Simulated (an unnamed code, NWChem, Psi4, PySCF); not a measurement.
# How long does CCSD(T) take for GeH3Cl?

GeH3Cl has 5 atoms, and is taken here with a charge of +1 and with spin multiplicity 2. A run at the CCSD(T)/def2-TZVP level (103 basis functions) finished in 3.5 min in the unnamed code, on 1 thread of an Arm Neoverse V1.

Neighbour distances: Ge–Cl 2.16 Å, Ge–H 1.53 Å. Single points, run with the unnamed code. Settings: def2-TZVP (103 functions); unrestricted. Each one ran with 1 thread of an Arm Neoverse V1.

| Method | Energy (hartree) | Correlation energy (hartree) | Wall time | Notes |
| --- | --- | --- | --- | --- |
| PBE | −2538.13672 | – | 48 s |  |
| revPBE | −2538.40474 | – | 49 s |  |
| r²SCAN | −2538.60068 | – | 2.6 min |  |
| HF | −2536.27601 | – | 65 s |  |
| B3LYP | −2538.70527 | – | 68 s |  |
| HSE06 | −2538.21497 | – | 1.8 min |  |
| PBE0 | −2538.22213 | – | 98 s |  |
| MP2 | −2536.67717 | −0.40116 | 99 s | 14 frozen orbitals |
| RPA@PBE0 | −2536.88470 | −0.64828 | 1.9 min | 14 frozen orbitals |
| CCSD(T) | −2536.73349 | −0.45748 | 3.5 min | 14 frozen orbitals |

No ratio to PBE is drawn for the higher levels, because of different settings or searches for a lower state. MP2 gives 88 % of the correlation energy of CCSD(T).

The geometry is the same as above. Single points, run with Psi4 1.11. Settings: def2-TZVP (103 functions); unrestricted.

| Method | Energy (hartree) | Correlation energy (hartree) | Hardware | Notes |
| --- | --- | --- | --- | --- |
| TPSS | −2538.64497 | – | 1 thread, Intel Xeon Platinum 8375C (Ice Lake) |  |
| HF | −2536.27601 | – | 1 thread, AMD EPYC (Zen 3) | also forces |
| HSE06 | −2538.23495 | – | 1 thread, AMD EPYC 7R43 (Zen 3) |  |
| DSD-PBEP86 | −2537.49084 | – | 1 thread, AMD EPYC 7R43 (Zen 3) | 14 frozen orbitals; density fitting for correlation |
| MP2 | −2536.67717 | −0.40116 | 1 thread, AMD EPYC (Zen 3) | 14 frozen orbitals |
| MP3 | −2536.70331 | −0.42730 | 1 thread, AMD EPYC 7R43 (Zen 3) | 14 frozen orbitals |
| CCSD | −2536.71739 | −0.44138 | 1 thread, Intel Xeon Platinum 8259CL (Cascade Lake) | 14 frozen orbitals |

No ratio to TPSS is drawn for the higher levels, since the runs differ in hardware and settings. MP2 gives 91 % of the correlation energy of CCSD.

The geometry is the same as above. Single points, run with NWChem 7.3.0. Settings: def2-TZVP (103 functions); unrestricted.

| Method | Energy (hartree) | Correlation energy (hartree) | Hardware | Notes |
| --- | --- | --- | --- | --- |
| PBE | −2538.13653 | – | 1 thread, Intel Xeon 6975P-C (Granite Rapids) |  |
| r²SCAN | −2538.60055 | – | 1 thread, Intel Xeon 6975P-C (Granite Rapids) |  |
| HF | −2536.27601 | – | 1 thread, Intel Xeon 6975P-C (Granite Rapids) |  |
| PBE0 | −2538.22213 | – | 1 thread, Intel Xeon 6975P-C (Granite Rapids) |  |
| B2PLYP | −2538.12869 | – | 1 thread, Intel Xeon Platinum 8259CL (Cascade Lake) | 14 frozen orbitals |
| MP2 | −2536.67717 | −0.40116 | 1 thread, Intel Xeon 6975P-C (Granite Rapids) | 14 frozen orbitals |

The geometry is the same as above. Single points, run with PySCF 2.14.0. Settings: def2-TZVP (103 functions); unrestricted.

| Method | Energy (hartree) | Correlation energy (hartree) | Hardware | Notes |
| --- | --- | --- | --- | --- |
| r²SCAN | −2538.60067 | – | 1 thread, Arm Neoverse V1 |  |
| B3LYP | −2538.70527 | – | 1 thread, Arm Neoverse V1 |  |
| B2PLYP | −2538.12869 | – | 1 thread, Arm Neoverse V2 | 14 frozen orbitals |
| CCSD(T) | −2536.73349 | −0.45748 | 1 thread, Arm Neoverse V1 | 14 frozen orbitals |

The CCSD(T) (unnamed code) run was launched with `dft run run.yaml --threads 1 --pin off --max-ram 3480MiB --events-out events.jsonl --progress --plain --runs-dir runs`.

Times are wall-clock times, each measured once on a shared host, where other jobs can slow it. The unnamed code was a development build of December 2026, and later builds may differ in speed. Unless noted, its times include a search for a lower state from other starts. The results hold for the settings shown, and need not be converged.
